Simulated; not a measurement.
# Timings for B2HF: PBE, CCSDT(Q) and more

B2HF has 4 atoms, and is taken here as neutral and with spin multiplicity 1. A run at the CCSDT(Q)/cc-pVDZ level (47 basis functions) finished in 61 s, on 1 thread of an Intel Xeon at 2.5 GHz.

Neighbour distances: B–F 1.33 Å, B–B 1.63 Å, B–H 1.21 Å. Single points, computed with an electronic-structure code.

| Method | Basis | Energy (hartree) | Correlation energy (hartree) | Wall time | Hardware | Notes |
| --- | --- | --- | --- | --- | --- | --- |
| PBE | cc-pVDZ (47 functions) | −149.83496 | – | 35 s | 1 thread, Intel Xeon at 2.5 GHz | unrestricted |
| B97M-V | cc-pVDZ (47 functions) | −149.99919 | – | 84 s | 1 thread, Intel Xeon at 2.5 GHz | unrestricted |
| r²SCAN | cc-pVDZ (47 functions) | −149.94247 | – | 44 s | 1 thread, Intel Xeon at 2.5 GHz | unrestricted |
| HF | cc-pVDZ (47 functions) | −149.29982 | – | 8.0 s | 1 thread, Intel Xeon at 2.5 GHz | unrestricted |
| B3LYP | cc-pVDZ (47 functions) | −150.02668 | – | 16 s | 1 thread, Intel Xeon at 2.5 GHz | unrestricted |
| PBE0 | cc-pVDZ (47 functions) | −149.84906 | – | 12 s | 1 thread, Intel Xeon at 2.5 GHz | unrestricted |
| ωB97M-V | cc-pVDZ (47 functions) | −149.96192 | – | 31 s | 1 thread, Intel Xeon at 2.5 GHz | unrestricted |
| B2PLYP | cc-pVDZ (47 functions) | −149.88545 | – | 24 s | 1 thread, Intel Xeon at 2.5 GHz | 3 frozen orbitals; unrestricted |
| MP2 | 6-31G* (47 functions) | −149.55568 | −0.29309 | 2.3 s | 1 thread, Intel Xeon at 2.5 GHz | 3 frozen orbitals |
| RPA@PBE | cc-pVDZ (47 functions) | −149.78972 | −0.52030 | 44 s | 1 thread, Intel Xeon at 2.5 GHz | 3 frozen orbitals; unrestricted |
| CCSD(T) | cc-pVDZ (47 functions) | −149.63727 | −0.33745 | 60 s | 1 thread, Intel Xeon at 2.5 GHz | 3 frozen orbitals; unrestricted |
| CCSD(T) | cc-pVTZ (104 functions) | −149.77866 | −0.42907 | 36 s | 1 × NVIDIA H100 + 2 threads, AMD EPYC 7R13 (Zen 3) | 3 frozen orbitals; unrestricted; also forces |
| CCSDT(Q) | cc-pVDZ (47 functions) | −149.63464 | −0.35996 | 61 s | 1 thread, Intel Xeon at 2.5 GHz | 3 frozen orbitals |

No ratio to PBE/cc-pVDZ is drawn for the higher levels, because of different hardware or settings or searches for a lower state. ⟨S²⟩ of the unrestricted determinant reaches 0.92, against 0.00 for a pure spin state. A busy host probably lengthened several of these runs.

The CCSDT(Q)/cc-pVDZ run was launched with `dft run in.yaml --threads 1 --pin off --events-out ev --progress --plain --max-ram 2393MiB`.

Times are wall-clock times, each measured once on a host shared with other jobs, which makes it rough. Other jobs may have used the GPU too. The times of the program are those of a development build of December 2026. Unless noted, its times include a search for a lower state from other starts. The results hold for the settings shown, and need not be converged.
